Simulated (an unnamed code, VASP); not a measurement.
# BaSnPH: results and run times by method

The system is a crystal of composition BaSnPH. A run at the r²SCAN level (4 atoms, 8×8×6 k mesh) needed 11 min in VASP, with 1 MPI rank on an Intel Xeon.

Cell: 4 atoms, space group P3m1, edges of 4.579, 4.579 and 5.514 Å, angles of 90°, 90° and 60°, 25.03 Å³ per atom. Single point with forces, stress, bands on a path, DOS, Bader charges, populations and fields on a grid, run with the unnamed code. Settings: plane waves to 420 eV with fully relativistic PAW; a 6×6×6 k mesh; noncollinear spin; started from an earlier run; PBE+SOC. Result: no gap, pressure 0.1 GPa, largest force 0.586 eV/Å.

The forces show that the atoms are well away from equilibrium.

Another cell: 4 atoms, space group P3m1, edges of 4.621, 4.621 and 5.370 Å, angles of 90°, 90° and 120°, 24.83 Å³ per atom. Single point with forces, stress and fields on a grid, run with VASP 6.6.1. Settings: plane waves to 550 eV with PAW (Ba_sv, H, P, Sn_d); an 8×8×6 k mesh; no spin polarisation. r²SCAN took 11 min with 1 MPI rank on an Intel Xeon. Result: no gap, pressure −0.2 GPa, largest force 0.983 eV/Å.

The forces show that the atoms are well away from equilibrium. The time of r²SCAN includes a first step with PBE, which took 3.1 min.

Each step of the r²SCAN run was launched with `mpirun -np 1 vasp_std > vasp.out`.

Each time is the wall time of a single run on a shared host, where other jobs can slow it. Results belong to these settings; their convergence is not shown here.
